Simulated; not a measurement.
# BSiH5SF at 2 levels of theory: results, times and hardware

BSiH5SF (SMILES B[S].F[SiH3]) has 9 atoms, and is taken here as neutral and with spin multiplicity 2. A run at the r²SCAN-D4/def2-SVP level (89 basis functions) needed 1.1 s, on 2 threads of an Intel Xeon 6975P-C (Granite Rapids). Every run below took under ten seconds.

Neighbour distances: Si–F 1.61 Å, B–S 1.70 Å, Si–H 1.45 to 1.46 Å, B–H 1.17 Å. No bond of normal length joins BH2S and SiH3F, which come within 2.51 Å. Single points, computed with an electronic-structure code. Settings: unrestricted. Each one ran with 2 threads of an Intel Xeon 6975P-C (Granite Rapids).
- r²SCAN-D4 (def2-SVP, 89 functions; no search from other starts): 1.1 s; energy −814.95784 hartree
- HF (STO-3G, 33 functions): 0.16 s; energy −804.09331 hartree

No ratio is drawn from the two times, since the runs differ in settings.

The r²SCAN-D4/def2-SVP run was launched with `dft run input.yaml --threads 2 --pin off --max-ram 4350MiB --events-out events.jsonl --progress --plain --runs-dir runs`.

Each time is the wall time of a single run on a shared host, where other jobs can slow it. The times of the program are those of a development build of December 2026. Unless noted, its times include a search for a lower state from other starts. Results belong to these settings; their convergence is not shown here.
